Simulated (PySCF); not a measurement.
# The cost of calculations on C8H7F3O

C8H7F3O (SMILES C=C(c1cc1=O)C(C)C(F)(F)F) has 19 atoms, and is taken here as neutral and with spin multiplicity 1. An NMR calculation at the PBE0/pcSseg-1 level (239 basis functions) needed 43 s in PySCF, on 2 threads of an Intel Xeon Platinum 8488C (Sapphire Rapids). Every run below took under five minutes.

Neighbour distances: C–F 1.33 to 1.34 Å, C–O 1.20 Å, C–C 1.34 to 1.53 Å, C–H 1.09 to 1.10 Å. NMR calculations, run with PySCF 2.14.0 (with in-house routines). Settings: density fitting. Each run used 2 threads of an Intel Xeon Platinum 8488C (Sapphire Rapids).
- B97-2 (pcSseg-2, 530 functions): 2.1 min; mean C shielding 63.4 ppm, mean H shielding 27.28 ppm, HOMO–LUMO gap 4.42 eV
- PBE0 (pcSseg-1, 239 functions; also field gradients, a triplet excitation and fields on a grid): 43 s; mean C shielding 65.3 ppm, mean H shielding 27.20 ppm, HOMO–LUMO gap 4.77 eV

No ratio is drawn from the two times, since the runs differ in settings.

Each time is the wall time of a single run on a host shared with other jobs, which makes it rough. Results belong to these settings; their convergence is not shown here.
